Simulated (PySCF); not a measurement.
# The cost of calculations on Pb2F4

Pb2F4 has 6 atoms, and is taken here as neutral and with spin multiplicity 1. A run at the r²SCAN level (108 basis functions) finished in 7.9 s in PySCF, on 2 threads of an Arm Neoverse V1, building on an earlier run. Every run below took under ten seconds.

Neighbour distances: Pb–F 2.09 to 2.16 Å. No bond of normal length joins PbF2 and PbF2, which come within 2.55 Å. Single points with forces, run with PySCF 2.14.0. Settings: Pb def2-SVP with ECP60, F def2-SVP (108 functions); density fitting; started from an earlier run. Each one ran with 2 threads of an Arm Neoverse V1.
- BLYP: 6.1 s; energy −784.88814 hartree, HOMO–LUMO gap 3.39 eV
- revPBE: 6.1 s; energy −784.97882 hartree, HOMO–LUMO gap 3.49 eV
- r²SCAN: 7.9 s; energy −784.96911 hartree, HOMO–LUMO gap 3.92 eV

No ratio to BLYP is drawn for r²SCAN, because of a start from an earlier run.

The r²SCAN run was launched with `OMP_NUM_THREADS=2 python run.py`.

Times are wall-clock times, each measured once on a shared host, where other jobs can slow it. Results belong to these settings; their convergence is not shown here.
